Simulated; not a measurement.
# C6H6FN at 3 levels of theory: results, times and hardware

C6H6FN (SMILES C=Cc1c[nH]cc1F) has 14 atoms, and is taken here as neutral and with spin multiplicity 1. A run at the CCSD(T)/def2-SVP level (142 basis functions) took 81 s, on 2 threads of an Arm Neoverse V1. Every run below took under five minutes.

Neighbour distances include: C–F 1.33 Å, C–N 1.36 to 1.37 Å, C–C 1.34 to 1.45 Å, N–H 1.01 Å. Single points, computed with an electronic-structure code. Each one ran with 2 threads of an Arm Neoverse V1.
- MP2 (def2-TZVPP, 332 functions; 8 frozen orbitals): 21 s; energy −386.08976 hartree, correlation energy −1.39969 hartree
- CCSD(T) (def2-SVP, 142 functions; 8 frozen orbitals): 81 s; energy −385.47094 hartree, correlation energy −1.21947 hartree

No ratio is drawn from the two times, since the runs differ in settings.

Another geometry was used too. Neighbour distances include: C–F 1.34 Å, C–N 1.35 to 1.36 Å, C–C 1.33 to 1.45 Å, N–H 1.01 Å. Single point, computed with an electronic-structure code. Settings: def2-SVP (142 functions); no search from other starts. r²SCAN-D4 took 3.9 s on 2 threads of an Arm Neoverse V1. Result: energy −386.30772 hartree, HOMO–LUMO gap 4.22 eV.

The CCSD(T)/def2-SVP run was launched with `dft run input.yaml --threads 2 --pin off --max-ram 5220MiB --events-out events.jsonl --progress --plain --runs-dir runs`.

Times are wall-clock times, each measured once on a host shared with other jobs, which makes it rough. The program was a development build of December 2026, and later builds may differ in speed. Unless noted, its times include a search for a lower state from other starts. Results belong to these settings; their convergence is not shown here.
